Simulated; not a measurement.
# Timings for Be32ZnSe32: PBEsol and HSE06

The system is a supercell of composition Be32ZnSe32 with a charge of +2 per cell. A run at the HSE06 level (65 atoms, 1×1×1 shifted k mesh) took 34 s, on one NVIDIA GB300 GPU and 8 threads of an Arm Neoverse V2.

Cell: 65 atoms, edges of 10.258 Å, angles of 90°, 16.60 Å³ per atom. Single point with forces, populations and analysis of states, computed with an electronic-structure code. Settings: plane waves to 420 eV with PAW; a 1×1×1 shifted k mesh; no spin polarisation; symmetry off. HSE06 took 34 s on one NVIDIA GB300 GPU and 8 threads of an Arm Neoverse V2. Result: gap 3.70 eV, largest force 0.088 eV/Å.

Starting cell: 65 atoms, edges of 10.258 Å, angles of 90°, 16.60 Å³ per atom. Its atoms' positions may differ from those above. Relaxation of the atoms, run with an electronic-structure code. Further output: populations. Settings: plane waves to 420 eV with PAW; a 1×1×1 shifted k mesh; no spin polarisation; symmetry off. PBEsol took 13 s on one NVIDIA GB300 GPU and 8 threads of an Arm Neoverse V2. Result: gap 2.43 eV.

The HSE06 run was launched with `dft run in.yaml --threads 8 --pin off --max-ram 118750MiB --runs-dir r --events-out ev --progress --plain --backend cuda --devices 0,`.

Times are wall-clock times, each measured once on a host shared with other jobs, which makes it rough. Other jobs may have used the GPU too. The program was a development build of December 2026, and later builds may differ in speed. Gaps lie between the cell's highest filled and lowest empty level on the k mesh. Results belong to these settings; their convergence is not shown here.
